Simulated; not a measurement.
# The cost of calculations on SiSO

SiSO (SMILES O1[Si-]=[S]1) has 3 atoms, and is taken here with a charge of −1 and with spin multiplicity 2. A run at the CCSD(T)/def2-SVPD level (74 basis functions) needed 23 s, on 1 thread of an AMD EPYC (Zen 3). Every run below took under a minute.

Neighbour distances: Si–S 2.28 Å, S–O 1.79 Å, Si–O 1.77 Å. Single points, computed with an electronic-structure code. Settings: unrestricted. Each one ran with 1 thread of an AMD EPYC (Zen 3).
- PBE0 (def2-TZVPD, 129 functions; also forces): 20 s; energy −762.63166 hartree
- MP2 (def2-TZVPPD, 139 functions; 11 frozen orbitals): 23 s; energy −761.87695 hartree, correlation energy −0.51396 hartree
- CCSD(T) (def2-SVPD, 74 functions; 11 frozen orbitals): 23 s; energy −761.49323 hartree, correlation energy −0.45846 hartree

No ratio to PBE0/def2-TZVPD is drawn for MP2/def2-TZVPPD or CCSD(T)/def2-SVPD, since the runs differ in settings. The highest filled level lies above zero in at least one run, where the extra charge is then held only by the finite basis. A busy host probably lengthened the run of CCSD(T)/def2-SVPD.

Another geometry was used too. Neighbour distances: Si–S 2.31 Å, S–O 1.75 Å, Si–O 1.72 Å. Single point, run with an electronic-structure code. Settings: def2-SVPD (74 functions); unrestricted; no search from other starts. r²SCAN-D4 took 8.7 s on 1 thread of an AMD EPYC (Zen 3). Result: energy −762.55757 hartree.

A busy host probably lengthened the run of r²SCAN-D4.

The CCSD(T)/def2-SVPD run was launched with `dft run input.yaml --threads 1 --pin off --max-ram 2610MiB --events-out events.jsonl --progress --plain --runs-dir runs`.

Each time is the wall time of a single run on a shared host, where other jobs can slow it. The times of the program are those of a development build of December 2026. Unless noted, its times include a search for a lower state from other starts. The results hold for the settings shown, and need not be converged.
